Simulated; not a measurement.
# How long does r²SCAN take for Ga35C3N34?

The system is a supercell of composition Ga35C3N34. A relaxation of the atoms at the r²SCAN level (72 atoms, 2×2×2 k mesh) finished in 32 min, on 8 threads of an Arm Neoverse V2.

Starting cell: 72 atoms, edges of 9.549, 9.549 and 10.367 Å, angles of 90°, 90° and 120°, 11.37 Å³ per atom. Relaxation of the atoms, run with an electronic-structure code. Settings: plane waves to 520 eV with PAW; a 2×2×2 k mesh; spin-polarised; total moment held. r²SCAN took 32 min on 8 threads of an Arm Neoverse V2. Result: gap 0.27 eV, net moment 1.00 μB.

Another structure of this composition, at the start: 72 atoms, edges of 9.654, 9.654 and 10.486 Å, angles of 90°, 90° and 120°, 11.76 Å³ per atom. Relaxation of the atoms, run with an electronic-structure code. Settings: plane waves to 480 eV with PAW; a 2×2×2 k mesh; spin-polarised; total moment held. PBE took 4.8 min on 8 threads of an Intel Xeon 6975P-C (Granite Rapids). Result: gap 0.21 eV, net moment 1.00 μB.

The r²SCAN run was launched with `dft run input.yaml --threads 8 --pin off --max-ram 20480MiB --backend cpu --events-out ev --progress --plain --runs-dir out`.

Each time is the wall time of a single run on a host shared with other jobs, which makes it rough. The program was a development build of December 2026, and later builds may differ in speed. With spin, its times can include a search for a lower state. Gaps lie between the cell's highest filled and lowest empty level on the k mesh. The results hold for the settings shown, and need not be converged.
